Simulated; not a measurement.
# CH3FSTe: results and run times by method

CH3FSTe (SMILES FC(S)[TeH]) has 7 atoms, and is taken here as neutral and with spin multiplicity 1. A run at the CCSD(T)/def2-TZVPP level (196 basis functions) needed 2.5 min, on 2 threads of an Arm Neoverse V1.

Neighbour distances include: C–Te 2.17 Å, C–S 1.78 Å, C–F 1.37 Å, Te–H 1.66 Å. Single points, run with an electronic-structure code. Settings: core potential. Each one ran with 2 threads of an Arm Neoverse V1.

| Method | Basis | Energy (hartree) | Correlation energy (hartree) | HOMO–LUMO gap (eV) | Dipole (D) | Wall time | Notes |
| --- | --- | --- | --- | --- | --- | --- | --- |
| LDA | def2-TZVPP (196 functions) | −803.25896 | – | 3.33 | – | 1.6 s |  |
| revPBE-D4 | def2-TZVPP (196 functions) | −805.96453 | – | 3.40 | – | 2.6 s |  |
| B97M-V | def2-TZVPP (196 functions) | −805.86801 | – | 3.80 | – | 13 s |  |
| r²SCAN-D4 | def2-TZVPP (196 functions) | −806.03086 | – | 3.78 | 1.62 | 7.0 s | also forces |
| HSE06-D4 | def2-TZVPP (196 functions) | −805.73569 | – | 4.50 | – | 4.2 s |  |
| PBE0-D4 | def2-TZVPP (196 functions) | −805.75132 | – | 5.27 | – | 3.9 s |  |
| r²SCAN0-D4 | def2-TZVPP (196 functions) | −805.97844 | – | 5.52 | – | 7.0 s |  |
| B2PLYP | def2-TZVPP (196 functions) | −805.62214 | – | – | – | 7.5 s | 11 frozen orbitals |
| MP2 | def2-QZVPP (356 functions) | −804.91925 | −1.27635 | – | – | 21 s | 11 frozen orbitals |
| RPA@PBE | def2-TZVPP (196 functions) | −805.12367 | −1.55533 | – | – | 7.5 s | 11 frozen orbitals |
| CCSD(T) | def2-TZVPP (196 functions) | −804.72823 | −1.10478 | – | – | 2.5 min | 11 frozen orbitals |

On like hardware and at like settings, B2PLYP/def2-TZVPP took about 4.8 times as long as LDA/def2-TZVPP, RPA@PBE/def2-TZVPP about 4.8 times and CCSD(T)/def2-TZVPP about 97 times. No ratio to LDA/def2-TZVPP is drawn for r²SCAN-D4/def2-TZVPP or MP2/def2-QZVPP, since the runs differ in settings.

The CCSD(T)/def2-TZVPP run was launched with `dft run in.yaml --threads 2 --pin off --events-out ev --progress --plain --max-ram 4352MiB`.

Times are wall-clock times, each measured once on a host shared with other jobs, which makes it rough. The times of the program are those of a development build of December 2026. Unless noted, its times include a search for a lower state from other starts. Results belong to these settings; their convergence is not shown here.
